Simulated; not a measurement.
AsN2H at 12 levels of theory: results, times and hardware

AsN2H has 4 atoms, and is taken here as neutral and with spin multiplicity 3, which need not be its ground state. A run at the CCSDT(Q)/cc-pVDZ level (60 basis functions) finished in 6.0 min, on 1 thread of an Arm Neoverse V1. Every run below took under ten minutes.

Neighbour distances: As–N 1.72 Å, As–H 1.51 Å. Single points, run with an electronic-structure code. Hardware for each run: 1 thread of an Arm Neoverse V1.

Method    Basis                   Energy (hartree)  Correlation energy (hartree)  Wall time  Notes
LDA       cc-pVDZ (60 functions)  −2341.52000       –                             4.8 s      unrestricted
PBE       cc-pVDZ (60 functions)  −2345.25945       –                             10 s       unrestricted
r²SCAN    cc-pVDZ (60 functions)  −2345.65116       –                             30 s       unrestricted
HF        cc-pVDZ (60 functions)  −2343.44119       –                             11 s       unrestricted
B3LYP     cc-pVDZ (60 functions)  −2345.74654       –                             6.0 s      unrestricted
PBE0      cc-pVDZ (60 functions)  −2345.30998       –                             6.0 s      unrestricted
ωB97M-V   cc-pVDZ (60 functions)  −2345.53647       –                             23 s       unrestricted
B2PLYP    cc-pVDZ (60 functions)  −2345.18605       –                             8.5 s      16 frozen orbitals; unrestricted
MP2       6-31G (49 functions)    −2343.28318       −0.27021                      6.5 s      16 frozen orbitals; restricted open-shell
RPA@PBE   cc-pVDZ (60 functions)  −2344.03113       −0.66582                      14 s       16 frozen orbitals; unrestricted
CCSD(T)   cc-pVDZ (60 functions)  −2343.86381       −0.44681                      37 s       16 frozen orbitals; restricted open-shell
CCSDT(Q)  cc-pVDZ (60 functions)  −2343.86939       −0.45238                      6.0 min    16 frozen orbitals; restricted open-shell

No ratio to PBE/cc-pVDZ is drawn for the higher levels, because of different settings or searches for a lower state. ⟨S²⟩ of the unrestricted determinant reaches 2.55, against 2.00 for a pure spin state. CCSDT(Q)/cc-pVDZ lies 5.58 millihartree below CCSD(T)/cc-pVDZ.

The CCSDT(Q)/cc-pVDZ run was launched with:
    dft run in.yaml --threads 1 --pin off --events-out ev --progress --plain --max-ram 2393MiB

Each time is the wall time of a single run on a host shared with other jobs, which makes it rough. The times of the program are those of a development build of December 2026. Unless noted, its times include a search for a lower state from other starts. The results hold for the settings shown, and need not be converged.
